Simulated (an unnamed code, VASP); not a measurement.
# SnO: results and run times by method

The system is a crystal of composition SnO. A run at the G₀W₀@HSE06 level (2 atoms, 4×4×4 k mesh) took 28 min in VASP, with 1 MPI rank on an AMD EPYC 9R14 (Zen 4).

Cell: 2 atoms, space group Fm-3m, edges of 3.588 Å, angles of 60°, 16.33 Å³ per atom. Single points, computed with VASP 6.6.1. Settings: no spin polarisation.

| Method | Basis | k mesh | Gap (eV) | Pressure (GPa) | Wall time | Hardware | Notes |
| --- | --- | --- | --- | --- | --- | --- | --- |
| LDA | PAW (O, Sn_d), 520 eV | 8×8×8 | 0.87 | −5.0 | 14 s | 1 MPI rank, Intel Xeon Platinum 8259CL (Cascade Lake) |  |
| PBE | PAW (O, Sn_d), 520 eV | 8×8×8 | 0.89 | 2.3 | 16 s | 1 MPI rank, Intel Xeon Platinum 8259CL (Cascade Lake) |  |
| r²SCAN | PAW (O, Sn_d), 520 eV | 8×8×8 | 1.00 | 0.2 | 62 s | 1 MPI rank, Intel Xeon Platinum 8259CL (Cascade Lake) |  |
| HSE06 | PAW (O, Sn_d), 520 eV | 6×6×6 | 1.22 | −0.2 | 65 min | 1 MPI rank, Intel Xeon Platinum 8259CL (Cascade Lake) |  |
| PBE0 | PAW (O, Sn_d), 520 eV | 6×6×6 | 1.75 | −0.1 | 56 min | 1 MPI rank, Intel Xeon Platinum 8375C (Ice Lake) |  |
| G₀W₀@HSE06 | PAW (O_GW, Sn_d_GW), 500 eV | 4×4×4 | 1.35 | – | 28 min | 1 MPI rank, AMD EPYC 9R14 (Zen 4) | 70 bands; screening to 80 eV; PRECFOCK = Fast |

No ratio to PBE is drawn for the higher levels, because of different hardware or settings or possibly different loads on the hosts. From PBE to r²SCAN the gap goes from 0.89 to 1.00 eV. The 1.35 eV of G₀W₀@HSE06 is a quasiparticle gap; its starting point has 1.30 eV. The times of r²SCAN, HSE06 and PBE0 include a first step with PBE, which took 15 s, 9.9 s and 7.2 s. Of the 28 min for G₀W₀@HSE06, the GW step itself took 74 s.

Starting cell: 2 atoms, space group Fm-3m, edges of 3.619 Å, angles of 60°, 16.75 Å³ per atom. Relaxations of cell and atoms, computed with the unnamed code. Settings: an 8×8×8 k mesh; no spin polarisation. Hardware for each run: 2 threads of an Intel Xeon Platinum 8488C (Sapphire Rapids).

| Method | Basis | Relaxed volume (Å³/atom) | Gap (eV) | Notes |
| --- | --- | --- | --- | --- |
| PBEsol | PAW, 420 eV | 15.96 | 0.87 | also fields on a grid |
| r²SCAN | PAW, 500 eV | 16.33 | 1.00 |  |

Starting cell: 2 atoms, space group Fm-3m, edges of 3.588 Å, angles of 60°, 16.33 Å³ per atom. Relaxation of cell and atoms, run with the unnamed code. Further output: fields on a grid. Settings: plane waves to 420 eV with PAW; a 6×6×6 k mesh; no spin polarisation. HSE06 result: relaxed volume 16.29 Å³/atom, gap 1.22 eV.

Each step of the G₀W₀@HSE06 run was launched with `mpirun -np 1 vasp_std > vasp.out`.

Times are wall-clock times, each measured once on a host shared with other jobs, which makes it rough. Gaps are read on the k mesh, which can miss the band edges. Results belong to these settings; their convergence is not shown here.
